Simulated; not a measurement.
# SrIn2P2: results and run times by method

The system is a crystal of composition SrIn2P2. A relaxation of cell and atoms at the r²SCAN level (10 atoms, 12×12×2 k mesh) finished in 4.8 min, on 1 thread of an Arm Neoverse V1. Every run below took under five minutes.

Starting cell: 10 atoms, space group P6_3/mmc, edges of 4.124, 4.124 and 17.952 Å, angles of 90°, 90° and 120°, 26.44 Å³ per atom. Relaxations of cell and atoms, run with an electronic-structure code. Settings: a 12×12×2 k mesh; no spin polarisation. Each run used 1 thread of an Arm Neoverse V1.
- PBE (plane waves to 420 eV with PAW): 2.8 min; relaxed volume 26.91 Å³/atom, gap 0.17 eV
- r²SCAN (plane waves to 500 eV with PAW): 4.8 min; relaxed volume 26.41 Å³/atom, gap 0.73 eV

No ratio is drawn from the two times, since the runs differ in settings.

The r²SCAN run was launched with `dft run input.yaml --threads 1 --pin off --max-ram 2560MiB --backend cpu --events-out ev --progress --plain --runs-dir out`.

Times are wall-clock times, each measured once on a shared host, where other jobs can slow it. The program was a development build of December 2026, and later builds may differ in speed. Gaps are read on the k mesh, which can miss the band edges. Results belong to these settings; their convergence is not shown here.
